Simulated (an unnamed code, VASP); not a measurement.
# Sn22GeO48: results and run times by method

The system is a supercell of composition Sn22GeO48 with a charge of −4 per cell. A run at the HSE06 level (71 atoms, 1×1×1 k mesh) took 68 s in the unnamed code, on 8 threads of an Intel Xeon Platinum 8488C (Sapphire Rapids).

Cell: 71 atoms, edges of 9.655, 9.655 and 9.714 Å, angles of 90°, 12.75 Å³ per atom. Single points with forces, run with the unnamed code. Settings: no spin polarisation. Each run used 8 threads of an Intel Xeon Platinum 8488C (Sapphire Rapids).

| Method | Basis | k mesh | Gap (eV) | Largest force (eV/Å) | Wall time |
| --- | --- | --- | --- | --- | --- |
| PBE | PAW (an earlier set), 420 eV | 1×1×1 shifted | 1.51 | 0.153 | 7.6 s |
| r²SCAN | PAW (an earlier set), 500 eV | 1×1×1 | 0.97 | 0.559 | 7.3 s |
| HSE06 | PAW (an earlier set), 420 eV | 1×1×1 | 1.93 | 0.858 | 68 s |

No ratio to PBE is drawn for r²SCAN or HSE06, since the runs differ in settings.

The cell is the same as above. Single points with forces and stress, computed with VASP 6.6.1. Settings: a 1×1×1 k mesh; no spin polarisation.

| Method | Basis | Largest force (eV/Å) | Hardware | Notes |
| --- | --- | --- | --- | --- |
| PBE | PAW (Ge_d, O, Sn_d), 520 eV | 0.079 | 1 MPI rank, Intel Xeon | also fields on a grid |
| r²SCAN | PAW (Ge_d, O, Sn_d), 580 eV | 0.405 | 1 × NVIDIA H100 + 1 MPI rank, AMD EPYC 7R13 (Zen 3) |  |

The HSE06 run was launched with `dft run input.yaml --threads 8 --pin off --max-ram 19783MiB --backend cpu --events-out ev --progress --plain --runs-dir out`.

Each time is the wall time of a single run on a host shared with other jobs, which makes it rough. The unnamed code was a development build of December 2026, and later builds may differ in speed. Gaps lie between the cell's highest filled and lowest empty level on the k mesh. The results hold for the settings shown, and need not be converged.
